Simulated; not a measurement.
# The cost of calculations on Co2Si10

The system is an interface cell of composition Co2Si10. A relaxation of the atoms and part of the cell at the r²SCAN level (12 atoms, 9×9×2 k mesh) finished in 4.4 min, on 8 threads of an Intel Xeon at 2.1 GHz (Emerald Rapids).

Starting cell: 12 atoms, edges of 3.849, 3.849 and 16.100 Å, angles of 90°, 90° and 120°. Relaxation of the atoms and part of the cell, computed with an electronic-structure code. Further output: populations and fields on a grid. Settings: plane waves to 500 eV with PAW; a 9×9×2 k mesh; no spin polarisation. r²SCAN took 4.4 min on 8 threads of an Intel Xeon at 2.1 GHz (Emerald Rapids). Result: no gap.

Another structure of this composition, at the start: 12 atoms, edges of 3.868, 3.868 and 14.474 Å, angles of 90°, 90° and 120°. Relaxation of the atoms and part of the cell, run with an electronic-structure code. Further output: populations. Settings: plane waves to 420 eV with PAW; a 9×9×2 k mesh; no spin polarisation. PBE took 1.9 min on 4 threads of an Arm Neoverse V2. Result: no gap.

The r²SCAN run was launched with `dft run input.yaml --threads 8 --pin off --max-ram 20480MiB --backend cpu --events-out ev --progress --plain --runs-dir out`.

Times are wall-clock times, each measured once on a shared host, where other jobs can slow it. The program was a development build of December 2026, and later builds may differ in speed. Results belong to these settings; their convergence is not shown here.
